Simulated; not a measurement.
# Timings for Zn8H26S8: PBE, PBE0 and more

Zn8H26S8 has 42 atoms, and is taken here with a charge of +1 and with spin multiplicity 2. A run at the PBE0-D4/def2-SVP level (522 basis functions) finished in 23 s, on one NVIDIA H100 GPU and 2 threads of an AMD EPYC 7R13 (Zen 3). Every run below took under a minute.

Neighbour distances: Zn–Zn 2.66 to 2.81 Å, Zn–S 2.39 to 2.72 Å, Zn–H 1.55 to 1.73 Å, S–H 1.36 to 1.51 Å. No bond of normal length joins its 7 pieces, which come within 0.78 Å. Single points, run with an electronic-structure code. Settings: def2-SVP (522 functions); unrestricted; no search from other starts; density fitting. Hardware for each run: one NVIDIA H100 GPU and 2 threads of an AMD EPYC 7R13 (Zen 3).
- PBE-D4 (started from an earlier run): 14 s; energy −17429.50994 hartree
- PBE0-D4: 23 s; energy −17430.00378 hartree
- r²SCAN0-D4 (started from an earlier run): 28 s; energy −17432.48663 hartree

No ratio to PBE-D4 is drawn for PBE0-D4 or r²SCAN0-D4, because of different settings or a start from an earlier run.

The PBE0-D4 run was launched with `dft run in.yaml --threads 2 --pin off --events-out ev --progress --plain --max-ram 32768MiB --backend cuda --devices 0, --max-vram 18GiB`.

Times are wall-clock times, each measured once on a host shared with other jobs, which makes it rough. Other jobs may have used the GPU too. The program was a development build of December 2026, and later builds may differ in speed. The results hold for the settings shown, and need not be converged.
